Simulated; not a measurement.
# Sn3H8O10: results and run times by method

Sn3H8O10 has 21 atoms, and is taken here as neutral and with spin multiplicity 3, which need not be its ground state. A run at the PBE0-D4/def2-SVP level (258 basis functions) took 48 s, on 4 threads of an Arm Neoverse V1.

Neighbour distances: Sn–O 2.01 to 2.43 Å, O–O 1.45 to 1.46 Å, Sn–H 1.70 Å, O–H 0.97 to 1.05 Å. Single points, run with an electronic-structure code. Settings: def2-SVP (258 functions); unrestricted; no search from other starts; core potential. Each run used 4 threads of an Arm Neoverse V1.

| Method | Energy (hartree) | Wall time | Notes |
| --- | --- | --- | --- |
| PBE-D4 | −1398.46652 | 38 s | started from an earlier run |
| r²SCAN-D4 | −1399.07217 | 1.7 min | started from an earlier run |
| PBE0-D4 | −1398.40268 | 48 s |  |

No ratio to PBE-D4 is drawn for r²SCAN-D4 or PBE0-D4, because of different settings or a start from an earlier run.

The PBE0-D4 run was launched with `dft run in.yaml --threads 4 --pin off --events-out ev --progress --plain --max-ram 6963MiB`.

Each time is the wall time of a single run on a shared host, where other jobs can slow it. The program was a development build of December 2026, and later builds may differ in speed. Results belong to these settings; their convergence is not shown here.
